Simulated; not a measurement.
# CH5CaSi: results and run times by method

CH5CaSi has 8 atoms, and is taken here with a charge of −1 and with spin multiplicity 1. A run at the r²SCAN-D4/def2-SVPD level (111 basis functions) needed 4.8 s, on 2 threads of an Intel Xeon at 2.5 GHz (Skylake/Cascade Lake).

Neighbour distances: Ca–Si 2.23 Å, Ca–C 2.40 Å, Ca–H 2.02 Å, C–H 1.09 Å. No bond of normal length joins CH4CaSi and H, which come within 0.87 Å. Single points, computed with an electronic-structure code. Hardware for each run: 2 threads of an Intel Xeon at 2.5 GHz (Skylake/Cascade Lake).

| Method | Basis | Energy (hartree) | Wall time | Notes |
| --- | --- | --- | --- | --- |
| r²SCAN-D4 | def2-SVPD (111 functions) | −1007.68116 | 4.8 s | no search from other starts |
| HF | STO-3G (32 functions) | −995.35560 | 0.62 s |  |

No cost ratio is given, since the runs differ in settings.

The r²SCAN-D4/def2-SVPD run was launched with `dft run input.yaml --threads 2 --pin off --max-ram 4350MiB --events-out events.jsonl --progress --plain --runs-dir runs`.

Each time is the wall time of a single run on a shared host, where other jobs can slow it. The times of the program are those of a development build of December 2026. Unless noted, its times include a search for a lower state from other starts. Results belong to these settings; their convergence is not shown here.
